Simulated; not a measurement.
# What PBE and PBE0 cost for C4H10BrIn

C4H10BrIn has 16 atoms, and is taken here as neutral and with spin multiplicity 3, which need not be its ground state. A run at the PBE0-D4/def2-TZVP level (282 basis functions) took 4.4 s, on one NVIDIA H100 GPU and 2 threads of an AMD EPYC 7R13 (Zen 3).

Neighbour distances: In–Br 2.54 Å, In–C 2.17 Å, C–C 1.52 Å, C–H 1.10 Å. Single points, computed with an electronic-structure code. Settings: def2-TZVP (282 functions); unrestricted; no search from other starts; core potential. Each one ran with one NVIDIA H100 GPU and 2 threads of an AMD EPYC 7R13 (Zen 3).
- PBE-D4 (started from an earlier run): 2.6 s; energy −2922.09625 hartree
- r²SCAN-D4 (started from an earlier run): 3.9 s; energy −2922.65643 hartree
- PBE0-D4: 4.4 s; energy −2922.20343 hartree

No ratio to PBE-D4 is drawn for r²SCAN-D4 or PBE0-D4, because of different settings or a start from an earlier run.

The PBE0-D4 run was launched with `dft run in.yaml --threads 2 --pin off --events-out ev --progress --plain --max-ram 22528MiB --backend cuda --devices 0, --max-vram 18GiB`.

Each time is the wall time of a single run on a shared host, where other jobs can slow it. Other jobs may have used the GPU too. The program was a development build of December 2026, and later builds may differ in speed. The results hold for the settings shown, and need not be converged.
